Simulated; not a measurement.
# Be2CdSb2 at 2 levels of theory: results, times and hardware

The system is a crystal of composition Be2CdSb2. A relaxation of cell and atoms at the r²SCAN+rVV10 level (5 atoms, 8×8×8 k mesh) needed 1.8 min, on 2 threads of an AMD EPYC 7R13 (Zen 3).

Starting cell: 5 atoms, space group Immm, edges of 5.265 Å, angles of 135.1°, 85.7° and 111.5°, 18.41 Å³ per atom. Relaxation of cell and atoms, run with an electronic-structure code. Settings: plane waves to 500 eV with PAW; an 8×8×8 k mesh; no spin polarisation. r²SCAN+rVV10 took 1.8 min on 2 threads of an AMD EPYC 7R13 (Zen 3). Result: relaxed volume 18.78 Å³/atom, no gap.

Starting cell: 5 atoms, space group Immm, edges of 5.949 Å, angles of 146.6°, 112.7° and 77.3°, 20.98 Å³ per atom. Relaxation of cell and atoms, run with an electronic-structure code. Further output: fields on a grid. Settings: plane waves to 420 eV with PAW; an 8×8×8 k mesh; no spin polarisation. PBEsol took 2.1 min on 2 threads of an AMD EPYC 7R13 (Zen 3). Result: relaxed volume 18.41 Å³/atom, no gap.

The r²SCAN+rVV10 run was launched with `dft run input.yaml --threads 2 --pin off --max-ram 29491MiB --backend cpu --events-out ev --progress --plain --runs-dir out`.

Each time is the wall time of a single run on a shared host, where other jobs can slow it. The times of the program are those of a development build of December 2026. Results belong to these settings; their convergence is not shown here.
